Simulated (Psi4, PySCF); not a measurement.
Si3NH8: r²SCAN and M06-2X

Si3NH8 (SMILES [SiH2]N([SiH3])[SiH3]) has 12 atoms, and is taken here as neutral and with spin multiplicity 2. A run at the M06-2X/def2-TZVP level (190 basis functions) finished in 42 s in PySCF, on 1 thread of an Arm Neoverse V1.

Neighbour distances: Si–N 1.76 Å, Si–H 1.49 to 1.50 Å. Single point, computed with PySCF 2.14.0 (with in-house routines). Settings: def2-TZVP (190 functions); unrestricted; density fitting. M06-2X took 42 s on 1 thread of an Arm Neoverse V1. Result: energy −928.00225 hartree, dipole 0.18 D.

Another geometry was used too. Neighbour distances: Si–N 1.74 Å, Si–H 1.49 Å. Single point, computed with Psi4 1.11. Settings: def2-SVP (108 functions); unrestricted; density fitting; r²SCAN-D4. Result: energy −927.60869 hartree, dipole 0.22 D.

The r²SCAN-D4/def2-SVP run was launched with:
    psi4 -n 1 h8nsi3.dat h8nsi3.out

Times are wall-clock times, each measured once on a host shared with other jobs, which makes it rough. The results hold for the settings shown, and need not be converged.
